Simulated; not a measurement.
# GaGePH6 at 2 levels of theory: results, times and hardware

GaGePH6 (SMILES [PH2][GeH+][GaH3-]) has 9 atoms, and is taken here as neutral and with spin multiplicity 1. A run at the r²SCAN-D4/def2-SVP level (112 basis functions) finished in 2.9 s, on 2 threads of an Arm Neoverse V2.

Neighbour distances include: Ga–Ge 2.60 Å, Ge–P 2.33 Å, Ge–H 1.61 Å, Ga–H 1.55 to 1.60 Å. Single points, computed with an electronic-structure code. Each one ran with 2 threads of an Arm Neoverse V2.

| Method | Basis | Energy (hartree) | HOMO–LUMO gap (eV) | Wall time | Notes |
| --- | --- | --- | --- | --- | --- |
| r²SCAN-D4 | def2-SVP (112 functions) | −4346.10635 | 2.54 | 2.9 s | no search from other starts |
| HF | STO-3G (51 functions) | −4292.96851 | – | 0.40 s |  |

No ratio is drawn from the two times, since the runs differ in settings.

The r²SCAN-D4/def2-SVP run was launched with `dft run input.yaml --threads 2 --pin off --max-ram 4350MiB --events-out events.jsonl --progress --plain --runs-dir runs`.

Each time is the wall time of a single run on a host shared with other jobs, which makes it rough. The program was a development build of December 2026, and later builds may differ in speed. Unless noted, its times include a search for a lower state from other starts. The results hold for the settings shown, and need not be converged.
